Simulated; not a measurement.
# Timings for Al4O: PBE, r²SCAN and more

The system is a slab of composition Al4O. A run at the r²SCAN level (5 atoms, 11×11×1 k mesh) took 1.9 s, on one NVIDIA H100 GPU and 2 threads of an AMD EPYC 7R13 (Zen 3).

Cell: 5 atoms, edges of 2.864, 2.864 and 23.515 Å, angles of 90°, 90° and 60°. Single points with forces, computed with an electronic-structure code. Settings: an 11×11×1 k mesh; no spin polarisation. Hardware for each run: one NVIDIA H100 GPU and 2 threads of an AMD EPYC 7R13 (Zen 3).

| Method | Basis | Gap (eV) | Largest force (eV/Å) | Wall time |
| --- | --- | --- | --- | --- |
| PBE | PAW, 420 eV | none | 0.078 | 1.7 s |
| RPBE | PAW, 420 eV | none | 0.262 | 1.8 s |
| r²SCAN | PAW, 500 eV | none | 0.417 | 1.9 s |

No ratio to PBE is drawn for r²SCAN, since the runs differ in settings.

Times are wall-clock times, each measured once on a host shared with other jobs, which makes it rough. Other jobs may have used the GPU too. The program was a development build of December 2026, and later builds may differ in speed. The results hold for the settings shown, and need not be converged.
